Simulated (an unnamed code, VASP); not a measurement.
# LuAs: results and run times by method

The system is a crystal of composition LuAs. A run at the HSE06 level (2 atoms, 6×6×6 k mesh) took 96 min in VASP, with 1 MPI rank on an AMD EPYC (Zen 5).

Cell: 2 atoms, space group Pm-3m, edges of 3.495 Å, angles of 90°, 21.34 Å³ per atom. Single points, computed with VASP 6.6.1. Settings: a 6×6×6 k mesh; no spin polarisation. Hardware for each run: 1 MPI rank on an AMD EPYC (Zen 5).

| Method | Basis | Gap (eV) | Pressure (GPa) | Wall time | Notes |
| --- | --- | --- | --- | --- | --- |
| PBE | PAW (As, Lu), 600 eV | none | 1.8 | 15 s |  |
| r²SCAN | PAW (As, Lu), 660 eV | none | 0.4 | 62 s |  |
| HSE06 | PAW (As, Lu), 520 eV | none | 1.6 | 96 min | also fields on a grid |

No ratio to PBE is drawn for r²SCAN or HSE06, since the runs differ in settings. The times of r²SCAN and HSE06 include a first step with PBE, which took 17 s and 13 s.

The cell is the same as above. Single points, run with the unnamed code. Settings: no spin polarisation.

| Method | Basis | k mesh | Gap (eV) | Pressure (GPa) | Notes |
| --- | --- | --- | --- | --- | --- |
| PBE | PAW, 420 eV | 6×6×6 | none | – | also bands on a path, fields on a grid and Wannier functions |
| r²SCAN | PAW, 500 eV | 6×6×6 | none | – | also bands on a path and Wannier functions |
| HSE06 | PAW, 420 eV | 4×4×4 | none | 1.2 | also forces and stress |

No ratio to PBE is drawn for r²SCAN or HSE06, since the runs differ in hardware or settings.

Starting cell: 2 atoms, space group Pm-3m, edges of 3.514 Å, angles of 90°, 21.70 Å³ per atom. Relaxation of cell and atoms, run with VASP 6.6.1. Settings: plane waves to 660 eV with PAW (As, Lu); a 6×6×6 k mesh; no spin polarisation. r²SCAN took 5.0 min with 1 MPI rank on an Intel Xeon. Result: relaxed volume 21.45 Å³/atom, no gap.

The time of r²SCAN includes a first relaxation with PBE, which took 74 s.

Each step of the HSE06 (VASP) run was launched with `mpirun -np 1 vasp_std > vasp.out`.

Each time is the wall time of a single run on a shared host, where other jobs can slow it. The 4×4×4 mesh is coarse. Results belong to these settings; their convergence is not shown here.
